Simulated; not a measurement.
# LiB at 5 levels of theory: results, times and hardware

The system is a crystal of composition LiB. A run at the HSE06 level (4 atoms, 6×6×6 k mesh) took 96 s, on 2 threads of an Arm Neoverse V1.

Cell: 4 atoms, space group Imma, edges of 4.470 Å, angles of 139.9°, 93° and 100.6°, 13.48 Å³ per atom. Single points with forces and stress, run with an electronic-structure code. Settings: no spin polarisation. Each one ran with 2 threads of an Arm Neoverse V1.

| Method | Basis | k mesh | Gap (eV) | Pressure (GPa) | Largest force (eV/Å) | Wall time | Notes |
| --- | --- | --- | --- | --- | --- | --- | --- |
| PBE | PAW, 420 eV | 10×10×10 | none | 0.3 | 0.015 | 4.7 s | also bands on a path |
| r²SCAN | PAW, 500 eV | 8×8×8 | 0.51 | 0.0 | 0.002 | 5.1 s |  |
| HSE06 | PAW, 420 eV | 6×6×6 | 0.74 | −0.5 | 0.026 | 96 s | also bands on a path and fields on a grid |
| PBE0 | PAW, 420 eV | 6×6×6 | 1.33 | −0.6 | 0.028 | 94 s | also bands on a path and fields on a grid |

No ratio to PBE is drawn for r²SCAN, HSE06 or PBE0, since the runs differ in settings.

The starting cell is the same as above. Relaxation of cell and atoms, computed with an electronic-structure code. Further output: fields on a grid. Settings: plane waves to 420 eV with PAW; a 6×6×6 k mesh; no spin polarisation. HSE06 took 2.1 min on 2 threads of an Arm Neoverse V1. Result: relaxed volume 13.26 Å³/atom, gap 0.75 eV.

Starting cell: 4 atoms, space group Imma, edges of 4.458 Å, angles of 139.6°, 92.9° and 100.8°, 13.43 Å³ per atom. Relaxations of cell and atoms, run with an electronic-structure code. Settings: an 8×8×8 k mesh; no spin polarisation. Hardware for each run: 2 threads of an Arm Neoverse V1.

| Method | Basis | Relaxed volume (Å³/atom) | Gap (eV) | Wall time |
| --- | --- | --- | --- | --- |
| PBEsol | PAW, 420 eV | 13.20 | 0.31 | 7.3 s |
| r²SCAN | PAW, 500 eV | 13.48 | 0.51 | 18 s |

No ratio is drawn from the two times, since the runs differ in settings.

The HSE06 (single point) run was launched with `dft run input.yaml --threads 2 --pin off --max-ram 2211MiB --backend cpu --events-out ev --progress --plain --runs-dir out`.

Times are wall-clock times, each measured once on a shared host, where other jobs can slow it. The times of the program are those of a development build of December 2026. Gaps are read on the k mesh, which can miss the band edges. Results belong to these settings; their convergence is not shown here.
